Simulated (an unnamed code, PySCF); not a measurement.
The cost of calculations on CH4FIn

CH4FIn (SMILES F[CH2][InH2]) has 7 atoms, and is taken here as neutral and with spin multiplicity 1. A run at the CCSD(T)/def2-TZVPP level (168 basis functions) took 59 s in the unnamed code, on 2 threads of an Intel Xeon at 2.7 GHz.

Neighbour distances: In–C 2.18 Å, C–F 1.39 Å, In–H 1.72 to 1.73 Å, C–H 1.10 Å. Single points, computed with the unnamed code. Settings: core potential. Each one ran with 2 threads of an Intel Xeon at 2.7 GHz.

Method        Basis                       Energy (hartree)  Correlation energy (hartree)  HOMO–LUMO gap (eV)  Dipole (D)  Wall time  Notes
LDA           def2-TZVPP (168 functions)  −329.14823        –                             3.46                –           1.5 s
revPBE-D4     def2-TZVPP (168 functions)  −330.51175        –                             3.61                –           2.2 s
B97M-V        def2-TZVPP (168 functions)  −330.46361        –                             3.89                –           8.6 s
r²SCAN-D4     def2-TZVPP (168 functions)  −330.49843        –                             4.10                1.43        4.2 s      also forces
CAM-B3LYP-D4  def2-TZVPP (168 functions)  −330.43239        –                             7.69                –           3.4 s
HSE06-D4      def2-TZVPP (168 functions)  −330.34279        –                             4.81                –           3.5 s
PBE0-D4       def2-TZVPP (168 functions)  −330.35115        –                             5.56                –           2.9 s
B2PLYP        def2-TZVPP (168 functions)  −330.18611        –                             –                   –           6.0 s      6 frozen orbitals
MP2           def2-QZVPP (316 functions)  −329.79883        −0.94177                      –                   –           18 s       6 frozen orbitals
RPA@PBE       def2-TZVPP (168 functions)  −329.91321        −1.11087                      –                   –           7.5 s      6 frozen orbitals
CCSD(T)       def2-TZVPP (168 functions)  −329.60820        −0.75903                      –                   –           59 s       6 frozen orbitals

On like hardware and at like settings, B2PLYP/def2-TZVPP took about 4.0 times as long as LDA/def2-TZVPP, RPA@PBE/def2-TZVPP about 5.0 times and CCSD(T)/def2-TZVPP about 39 times. No ratio to LDA/def2-TZVPP is drawn for r²SCAN-D4/def2-TZVPP or MP2/def2-QZVPP, since the runs differ in settings.

Another geometry was used too. Neighbour distances: In–C 2.25 Å, C–F 1.40 Å, In–H 1.73 to 1.74 Å, C–H 1.09 to 1.10 Å. Single points, run with PySCF 2.14.0. Settings: core potential. Each run used 1 thread of an Arm Neoverse V1.

Method    Basis                              Energy (hartree)  Correlation energy (hartree)  Notes
RPA@SCAN  CRENBL (80 functions)              −89.03978         –                             density fitting
CCSD(T)   ccECP-aug-cc-pVDZ (102 functions)  −34.09705         −0.46049

The CCSD(T)/def2-TZVPP run was launched with:
    dft run in.yaml --threads 2 --pin off --events-out ev --progress --plain --max-ram 4352MiB

Times are wall-clock times, each measured once on a shared host, where other jobs can slow it. The times of the unnamed code are those of a development build of December 2026. Unless noted, its times include a search for a lower state from other starts. Results belong to these settings; their convergence is not shown here.
